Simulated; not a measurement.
# How long does r²SCAN take for Ca3V2O8?

The system is a periodic cell of composition Ca3V2O8. A run at the r²SCAN level (13 atoms, 5×5×4 k mesh) needed 82 s, on 1 thread of an Arm Neoverse V1. Every run below took under five minutes.

Cell: 13 atoms, edges of 5.533, 5.533 and 7.041 Å, angles of 112.7°, 112.7° and 59.9°, 12.84 Å³ per atom. Single points with forces, stress, populations and field gradients, run with an electronic-structure code. Settings: a 5×5×4 k mesh; no spin polarisation. Each one ran with 1 thread of an Arm Neoverse V1.

| Method | Basis | Gap (eV) | Pressure (GPa) | Largest force (eV/Å) | Wall time | Notes |
| --- | --- | --- | --- | --- | --- | --- |
| PBE | PAW, 420 eV | 3.44 | 2.1 | 0.095 | 29 s |  |
| r²SCAN | PAW, 500 eV | 3.81 | −1.8 | 0.380 | 82 s | also fields on a grid |

No cost ratio is given, since the runs differ in settings.

The r²SCAN run was launched with `dft run input.yaml --threads 1 --pin off --max-ram 2560MiB --backend cpu --events-out ev --progress --plain --runs-dir out`.

Each time is the wall time of a single run on a shared host, where other jobs can slow it. The times of the program are those of a development build of December 2026. Gaps are read on the k mesh, which can miss the band edges. Results belong to these settings; their convergence is not shown here.
